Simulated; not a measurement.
The cost of calculations on CH4B2F2O2

CH4B2F2O2 has 11 atoms, and is taken here with a charge of +1 and with spin multiplicity 2. A run at the ωB97X-V/def2-TZVP level (241 basis functions) took 50 s, on 4 threads of an Arm Neoverse V1. Every run below took under a minute.

Neighbour distances include: C–O 1.44 Å, B–F 1.32 Å, B–O 1.34 Å, B–C 1.58 Å. Single point, computed with an electronic-structure code. Settings: def2-TZVP (241 functions); unrestricted. ωB97X-V took 50 s on 4 threads of an Arm Neoverse V1. Result: energy −440.18911 hartree.

Another geometry was used too. Neighbour distances include: C–O 1.49 Å, B–F 1.33 to 1.37 Å, B–O 1.28 to 1.43 Å, B–C 1.56 Å. The geometry need not be a minimum. Single point with forces, run with an electronic-structure code. Settings: cc-pVTZ-DK (266 functions); unrestricted. B97M-V took 51 s on 4 threads of an Arm Neoverse V1. Result: energy −440.50122 hartree.

The ωB97X-V/def2-TZVP run was launched with:
    dft run in.yaml --threads 4 --pin off --events-out ev --progress --plain --max-ram 10444MiB

Each time is the wall time of a single run on a host shared with other jobs, which makes it rough. The program was a development build of December 2026, and later builds may differ in speed. Unless noted, its times include a search for a lower state from other starts. Results belong to these settings; their convergence is not shown here.
